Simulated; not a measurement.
# TiH2 at 3 levels of theory: results, times and hardware

The system is a crystal of composition TiH2. A run at the r²SCAN level (3 atoms, 20×20×20 k mesh) took 63 s, on 1 thread of an Intel Xeon Platinum 8259CL (Cascade Lake). Every run below took under five minutes.

Cell: 3 atoms, space group I4/mmm, edges of 3.090 Å, angles of 117.6°, 117.6° and 94.2°, 7.19 Å³ per atom. Single points with forces, stress, bands on a path, DOS, Bader charges and populations, run with an electronic-structure code. Settings: a 20×20×20 k mesh; no spin polarisation. Each one ran with 1 thread of an Intel Xeon Platinum 8259CL (Cascade Lake).
- LDA (plane waves to 420 eV with PAW): 48 s; no gap, pressure −8.0 GPa
- PBE (plane waves to 420 eV with PAW; also fields on a grid): 42 s; no gap, pressure 0.0 GPa
- r²SCAN (plane waves to 500 eV with PAW; also fields on a grid): 63 s; no gap, pressure −1.8 GPa

No ratio to PBE is drawn for r²SCAN, since the runs differ in settings.

Starting cell: 3 atoms, space group Fm-3m, edges of 3.018 Å, angles of 60°, 6.48 Å³ per atom. Relaxation of cell and atoms, computed with an electronic-structure code. Settings: plane waves to 500 eV with PAW; an 8×8×8 k mesh; no spin polarisation. r²SCAN took 4.8 s on 1 thread of an Arm Neoverse V2. Result: relaxed volume 7.14 Å³/atom, no gap.

The r²SCAN (single point) run was launched with `dft run input.yaml --threads 1 --pin off --max-ram 2560MiB --backend cpu --events-out ev --progress --plain --runs-dir out`.

Each time is the wall time of a single run on a host shared with other jobs, which makes it rough. The times of the program are those of a development build of December 2026. Results belong to these settings; their convergence is not shown here.
